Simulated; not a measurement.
# What PBE and PBE0 cost for PdS3

PdS3 has 4 atoms, and is taken here as neutral and with spin multiplicity 1. A run at the PBE0-D4/def2-TZVPD level (178 basis functions) took 4.0 s, on 4 threads of an Arm Neoverse V1, building on an earlier run. Every run below took under ten seconds.

Neighbour distances: Pd–S 2.18 to 2.36 Å, S–S 2.05 Å. Single points, run with an electronic-structure code. Settings: def2-TZVPD (178 functions); no search from other starts; core potential; started from an earlier run. Each one ran with 4 threads of an Arm Neoverse V1.
- PBE-D4: 2.5 s; energy −1322.07073 hartree
- r²SCAN-D4: 6.5 s; energy −1322.49904 hartree
- PBE0-D4: 4.0 s; energy −1322.07831 hartree, HOMO–LUMO gap 1.02 eV

No ratio to PBE-D4 is drawn for r²SCAN-D4 or PBE0-D4, because of a start from an earlier run.

The PBE0-D4 run was launched with `dft run in.yaml --threads 4 --pin off --events-out ev --progress --plain --max-ram 3916MiB`.

Each time is the wall time of a single run on a host shared with other jobs, which makes it rough. The program was a development build of December 2026, and later builds may differ in speed. Results belong to these settings; their convergence is not shown here.
